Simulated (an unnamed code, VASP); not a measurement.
# YRu3 at 2 levels of theory: results, times and hardware

The system is a crystal of composition YRu3. A relaxation of cell and atoms at the r²SCAN level (4 atoms, 4×4×4 k mesh) took 34 s in the unnamed code, on 1 thread of an Arm Neoverse V2.

Starting cell: 4 atoms, space group Pm-3m, edges of 4.809 Å, angles of 90°, 27.81 Å³ per atom. Relaxation of cell and atoms, run with the unnamed code. Settings: plane waves to 500 eV with PAW; a 4×4×4 k mesh; no spin polarisation. r²SCAN took 34 s on 1 thread of an Arm Neoverse V2. Result: relaxed volume 16.23 Å³/atom, no gap.

Another cell: 4 atoms, space group Pm-3m, edges of 3.959 Å, angles of 90°, 15.52 Å³ per atom. Single point, computed with VASP 6.6.1. Settings: plane waves to 520 eV with PAW (Ru_pv, Y_sv); an 8×8×8 k mesh; no spin polarisation; PBEsol with 1 MPI rank on an Intel Xeon Platinum 8488C (Sapphire Rapids). Result: no gap, pressure 4.0 GPa.

The r²SCAN run was launched with `dft run input.yaml --threads 1 --pin off --max-ram 2560MiB --backend cpu --events-out ev --progress --plain --runs-dir out`.

Each time is the wall time of a single run on a host shared with other jobs, which makes it rough. The times of the unnamed code are those of a development build of December 2026. The results hold for the settings shown, and need not be converged.
